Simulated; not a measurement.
C2H4Ga: results and run times by method

C2H4Ga (SMILES [CH2]1[CH2][Ga]1) has 7 atoms, and is taken here as neutral and with spin multiplicity 2. A run at the CCSD(T)/def2-SVP level (80 basis functions) finished in 11 s, on 1 thread of an Intel Xeon 6975P-C (Granite Rapids). Every run below took under a minute.

Neighbour distances: Ga–C 2.36 Å, C–C 1.40 Å, C–H 1.09 Å. Single points, run with an electronic-structure code. Settings: unrestricted. Each run used 1 thread of an Intel Xeon 6975P-C (Granite Rapids).

Method   Basis                       Energy (hartree)  Correlation energy (hartree)  Dipole (D)  Wall time  Notes
PBE0     def2-TZVPD (164 functions)  −2003.08976       –                             0.52        6.0 s      also forces
MP2      def2-TZVPP (166 functions)  −2001.82427       −0.54295                      –           14 s       11 frozen orbitals
CCSD(T)  def2-SVP (80 functions)     −2001.45705       −0.51343                      –           11 s       11 frozen orbitals

No ratio to PBE0/def2-TZVPD is drawn for MP2/def2-TZVPP or CCSD(T)/def2-SVP, since the runs differ in settings.

Another geometry was used too. Neighbour distances: Ga–C 2.21 to 2.23 Å, C–C 1.50 Å, C–H 1.10 to 1.11 Å. Single point, run with an electronic-structure code. Settings: def2-SVP (80 functions); unrestricted; no search from other starts. r²SCAN-D4 took 2.1 s on 1 thread of an Intel Xeon 6975P-C (Granite Rapids). Result: energy −2002.99221 hartree.

The CCSD(T)/def2-SVP run was launched with:
    dft run input.yaml --threads 1 --pin off --max-ram 2610MiB --events-out events.jsonl --progress --plain --runs-dir runs

Each time is the wall time of a single run on a shared host, where other jobs can slow it. The times of the program are those of a development build of December 2026. Unless noted, its times include a search for a lower state from other starts. Results belong to these settings; their convergence is not shown here.
